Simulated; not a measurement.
# How long does r²SCAN take for Al3S4I?

The system is a crystal of composition Al3S4I. A run at the r²SCAN level (8 atoms, 6×8×4 k mesh) finished in 23 s, on 1 thread of an AMD EPYC 9R45 (Zen 5). Every run below took under five minutes.

Cell: 8 atoms, space group Pm, edges of 6.392, 3.672 and 9.409 Å, angles of 90°, 108.8° and 90°, 26.14 Å³ per atom. Single points with forces and stress, run with an electronic-structure code. Settings: a 6×8×4 k mesh; no spin polarisation. Each run used 1 thread of an AMD EPYC 9R45 (Zen 5).
- PBE (plane waves to 420 eV with PAW; also bands on a path, DOS, Bader charges, populations and fields on a grid): 1.9 min; gap 1.19 eV, pressure 0.0 GPa, largest force 0.013 eV/Å
- r²SCAN (plane waves to 500 eV with PAW): 23 s; gap 1.57 eV, pressure −1.3 GPa, largest force 0.255 eV/Å

No cost ratio is given, since the runs differ in settings.

The r²SCAN run was launched with `dft run input.yaml --threads 1 --pin off --max-ram 2560MiB --backend cpu --events-out ev --progress --plain --runs-dir out`.

Times are wall-clock times, each measured once on a host shared with other jobs, which makes it rough. The program was a development build of December 2026, and later builds may differ in speed. Gaps are read on the k mesh, which can miss the band edges. Results belong to these settings; their convergence is not shown here.
